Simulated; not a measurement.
# How long does HSE06 take for Ga63SiAs64?

The system is a supercell of composition Ga63SiAs64. A run at the HSE06 level (128 atoms, 1×1×1 shifted k mesh) took 9.2 min, on one NVIDIA GB200 GPU and 8 threads of an Arm Neoverse V2. Every run below took under ten minutes.

Cell: 128 atoms, edges of 16.009 Å, angles of 60°, 22.67 Å³ per atom. Single points with forces, populations and analysis of states, computed with an electronic-structure code. Settings: a 1×1×1 shifted k mesh; spin-polarised; symmetry off. Each run used one NVIDIA GB200 GPU and 8 threads of an Arm Neoverse V2.

| Method | Basis | Gap (eV) | Largest force (eV/Å) | Net moment (μB) | Wall time |
| --- | --- | --- | --- | --- | --- |
| r²SCAN | PAW, 500 eV | 0.09 | 0.054 | 0.98 | 30 s |
| HSE06 | PAW, 420 eV | – | 0.080 | – | 9.2 min |

No cost ratio is given, since the runs differ in settings. At one k point in this cell, the results of HSE06 may be off.

The HSE06 run was launched with `dft run in.yaml --threads 8 --pin off --max-ram 118750MiB --runs-dir r --events-out ev --progress --plain --backend cuda --devices 0, --max-vram 170GiB`.

Each time is the wall time of a single run on a host shared with other jobs, which makes it rough. Other jobs may have used the GPU too. The program was a development build of December 2026, and later builds may differ in speed. With spin, its times can include a search for a lower state. Gaps lie between the cell's highest filled and lowest empty level on the k mesh. Results belong to these settings; their convergence is not shown here.
